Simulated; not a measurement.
C5H6BCl2N at 3 levels of theory: results, times and hardware

C5H6BCl2N (SMILES ClB(Cl)Cn1cccc1) has 15 atoms, and is taken here as neutral and with spin multiplicity 1. A run at the CCSD(T)/def2-SVP level (164 basis functions) finished in 60 s, on 4 threads of an Arm Neoverse V2.

Neighbour distances include: B–Cl 1.74 to 1.75 Å, C–N 1.37 to 1.44 Å, C–C 1.38 to 1.42 Å, B–C 1.58 Å. Single points, computed with an electronic-structure code. Hardware for each run: 4 threads of an Arm Neoverse V2.

Method   Basis                       Energy (hartree)  Correlation energy (hartree)  Wall time  Notes
MP2      def2-TZVPP (385 functions)  −1192.63758       −1.48274                      14 s       17 frozen orbitals
CCSD(T)  def2-SVP (164 functions)    −1191.83325       −1.28386                      60 s       17 frozen orbitals

No ratio is drawn from the two times, since the runs differ in settings.

Another geometry was used too. Neighbour distances include: B–Cl 1.71 Å, C–N 1.36 to 1.45 Å, C–C 1.37 to 1.41 Å, B–C 1.61 Å. Single point, computed with an electronic-structure code. Settings: def2-SVP (164 functions); no search from other starts. r²SCAN-D4 took 2.6 s on 4 threads of an Arm Neoverse V2. Result: energy −1193.51633 hartree.

The CCSD(T)/def2-SVP run was launched with:
    dft run input.yaml --threads 4 --pin off --max-ram 7830MiB --events-out events.jsonl --progress --plain --runs-dir runs

Each time is the wall time of a single run on a host shared with other jobs, which makes it rough. The program was a development build of December 2026, and later builds may differ in speed. Unless noted, its times include a search for a lower state from other starts. The results hold for the settings shown, and need not be converged.
